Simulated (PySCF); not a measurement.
# C6H13N at 2 levels of theory: results, times and hardware

C6H13N (SMILES CC1(C)CCCN1) has 20 atoms, and is taken here as neutral and with spin multiplicity 1. An NMR calculation at the PBE0/pcSseg-1 level (184 basis functions) finished in 35 s in PySCF, on 1 thread of an Intel Xeon Platinum 8488C (Sapphire Rapids).

Neighbour distances: C–N 1.45 to 1.47 Å, C–C 1.52 to 1.55 Å, N–H 1.01 Å, C–H 1.09 to 1.10 Å. NMR calculations, run with PySCF 2.14.0 (with in-house routines). Settings: pcSseg-1 (184 functions); density fitting. Each run used 1 thread of an Intel Xeon Platinum 8488C (Sapphire Rapids).

| Method | Mean C shielding (ppm) | Mean H shielding (ppm) | HOMO–LUMO gap (eV) | Wall time | Notes |
| --- | --- | --- | --- | --- | --- |
| KT2 | 143.1 | 29.98 | 5.19 | 45 s |  |
| PBE0 | 145.2 | 30.16 | 7.41 | 35 s | also field gradients |

No ratio is drawn from the two times, since the runs differ in settings.

Times are wall-clock times, each measured once on a host shared with other jobs, which makes it rough. Results belong to these settings; their convergence is not shown here.
